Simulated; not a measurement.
# How long does r²SCAN take for Sc3As2?

The system is a crystal of composition Sc3As2. A relaxation of cell and atoms at the r²SCAN level (20 atoms, 3×8×3 k mesh) finished in 89 s, on 6 threads of an AMD EPYC 9R45 (Zen 5). Every run below took under five minutes.

Starting cell: 20 atoms, space group Pnma, edges of 10.375, 3.806 and 10.375 Å, angles of 90°, 20.49 Å³ per atom. Relaxation of cell and atoms, computed with an electronic-structure code. Settings: plane waves to 500 eV with PAW (an earlier set); a 3×8×3 k mesh; no spin polarisation. r²SCAN took 89 s on 6 threads of an AMD EPYC 9R45 (Zen 5). Result: relaxed volume 20.59 Å³/atom, no gap.

Starting cell: 20 atoms, space group Pnma, edges of 7.157, 3.883 and 14.787 Å, angles of 90°, 20.55 Å³ per atom. Relaxation of cell and atoms, run with an electronic-structure code. Settings: plane waves to 420 eV with PAW; a 6×10×4 k mesh; no spin polarisation. PBE took 4.6 min on 4 threads of an Intel Xeon 6975P-C (Granite Rapids). Result: relaxed volume 20.57 Å³/atom, no gap.

The r²SCAN run was launched with `dft run input.yaml --threads 6 --pin off --max-ram 14336MiB --backend cpu --events-out ev --progress --plain --runs-dir out`.

Times are wall-clock times, each measured once on a host shared with other jobs, which makes it rough. The program was a development build of December 2026, and later builds may differ in speed. Results belong to these settings; their convergence is not shown here.
